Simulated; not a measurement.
# The cost of calculations on HoTe

The system is a crystal of composition HoTe. A run at the r²SCAN+U level (2 atoms, 7×7×7 k mesh) finished in 10 s, on 2 threads of an AMD EPYC 9R45 (Zen 5). Every run below took under ten minutes.

Cell: 2 atoms, space group R-3m, edges of 5.326 Å, angles of 34.3°, 21.37 Å³ per atom. Single points with forces and stress, computed with an electronic-structure code.

| Method | Basis | k mesh | Gap (eV) | Pressure (GPa) | Net moment (μB) | Wall time | Hardware | Notes |
| --- | --- | --- | --- | --- | --- | --- | --- | --- |
| LDA | all-electron LAPW | 7×7×7 | none | 11.4 | – | 18 s | 2 threads, Arm Neoverse V1 | no spin polarisation |
| PBE | PAW, 420 eV | 10×10×10 | none | 23.9 | 3.58 | 6.0 min | 2 threads, Arm Neoverse V2 | spin-polarised |
| r²SCAN+U | PAW, 500 eV | 7×7×7 | none | 25.0 | 3.84 | 10 s | 2 threads, AMD EPYC 9R45 (Zen 5) | U = 1 eV on Ho; spin-polarised; also populations |

No ratio to PBE is drawn for r²SCAN+U, since the runs differ in hardware and settings.

The r²SCAN+U run was launched with `dft run input.yaml --threads 2 --pin off --max-ram 3072MiB --backend cpu --events-out ev --progress --plain --runs-dir out`.

Times are wall-clock times, each measured once on a shared host, where other jobs can slow it. The program was a development build of December 2026, and later builds may differ in speed. With spin, its times can include a search for a lower state. Some runs may not have reached the lowest state. Results belong to these settings; their convergence is not shown here.
